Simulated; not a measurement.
# Si2OF: results and run times by method

Si2OF (SMILES O=[Si]=[Si+]F) has 4 atoms, and is taken here with a charge of +1 and with spin multiplicity 1. A run at the r²SCAN-D4/def2-SVP level (64 basis functions) needed 1.7 s, on 1 thread of an Arm Neoverse V1. Every run below took under ten seconds.

Neighbour distances: Si–Si 2.34 Å, Si–F 1.59 Å, Si–O 1.49 Å. Single points, computed with an electronic-structure code. Each run used 1 thread of an Arm Neoverse V1.

| Method | Basis | Energy (hartree) | Wall time | Notes |
| --- | --- | --- | --- | --- |
| r²SCAN-D4 | def2-SVP (64 functions) | −753.27053 | 1.7 s | no search from other starts |
| HF | STO-3G (28 functions) | −742.85807 | 0.14 s |  |

No cost ratio is given, since the runs differ in settings.

The r²SCAN-D4/def2-SVP run was launched with `dft run input.yaml --threads 1 --pin off --max-ram 2610MiB --events-out events.jsonl --progress --plain --runs-dir runs`.

Each time is the wall time of a single run on a host shared with other jobs, which makes it rough. The times of the program are those of a development build of December 2026. Unless noted, its times include a search for a lower state from other starts. The results hold for the settings shown, and need not be converged.
